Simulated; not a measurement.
# Timings for NiCuO2: PBE, r²SCAN and more

The system is a crystal of composition NiCuO2. A run at the r²SCAN level (4 atoms, 11×11×6 k mesh) finished in 77 s, on 2 threads of an Arm Neoverse V2. Every run below took under five minutes.

Cell: 4 atoms, space group C2/m, edges of 3.097, 3.097 and 5.697 Å, angles of 115.1°, 115.1° and 55.1°, 9.84 Å³ per atom. Single points with forces and stress, run with an electronic-structure code. Settings: an 11×11×6 k mesh.

| Method | Basis | Gap (eV) | Pressure (GPa) | Largest force (eV/Å) | Net moment (μB) | Wall time | Hardware | Notes |
| --- | --- | --- | --- | --- | --- | --- | --- | --- |
| PBE | PAW, 420 eV | none | −1.7 | 0.417 | 1.00 | 25 s | 2 threads, Arm Neoverse V1 | spin-polarised |
| PBEsol | PAW, 420 eV | none | −12.2 | 0.925 | – | 30 s | 2 threads, Intel Xeon at 2.5 GHz (Skylake/Cascade Lake) | no spin polarisation; also fields on a grid |
| r²SCAN | PAW, 500 eV | 0.44 | −7.1 | 0.136 | 1.00 | 77 s | 2 threads, Arm Neoverse V2 | spin-polarised; also bands on a path and fields on a grid |

No ratio to PBE is drawn for r²SCAN, since the runs differ in hardware and settings.

The r²SCAN run was launched with `dft run input.yaml --threads 2 --pin off --max-ram 5632MiB --backend cpu --events-out ev --progress --plain --runs-dir out`.

Times are wall-clock times, each measured once on a host shared with other jobs, which makes it rough. The program was a development build of December 2026, and later builds may differ in speed. With spin, its times can include a search for a lower state. Gaps are read on the k mesh, which can miss the band edges. Some runs may not have reached the lowest state. Results belong to these settings; their convergence is not shown here.
